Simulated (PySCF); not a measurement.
# Timings for C7H11Cl: BHandHLYP and PBE0

C7H11Cl (SMILES C#CC(C)C(C)CCl) has 19 atoms, and is taken here as neutral and with spin multiplicity 1. A TDDFT calculation at the PBE0/def2-SVPD level (255 basis functions) took 56 s in PySCF, on 1 thread of an Arm Neoverse V1. Every run below took under a minute.

Neighbour distances: C–Cl 1.78 Å, C–C 1.20 to 1.55 Å, C–H 1.05 to 1.10 Å. TDDFT calculations with polarisability, run with PySCF 2.14.0 (with in-house routines). Settings: def2-SVPD (255 functions); density fitting.

| Method | Lowest singlet excitation (eV) | HOMO–LUMO gap (eV) | Wall time | Hardware | Notes |
| --- | --- | --- | --- | --- | --- |
| BHandHLYP | 6.68 | 10.22 | 47 s | 1 thread, Intel Xeon Platinum 8375C (Ice Lake) | 3 singlets and 5 triplets; continuum solvent, methanol |
| PBE0 | 6.70 | 8.35 | 56 s | 1 thread, Arm Neoverse V1 | 6 singlets and 2 triplets |

No cost ratio is given, since the runs differ in hardware and settings.

Times are wall-clock times, each measured once on a host shared with other jobs, which makes it rough. Results belong to these settings; their convergence is not shown here.
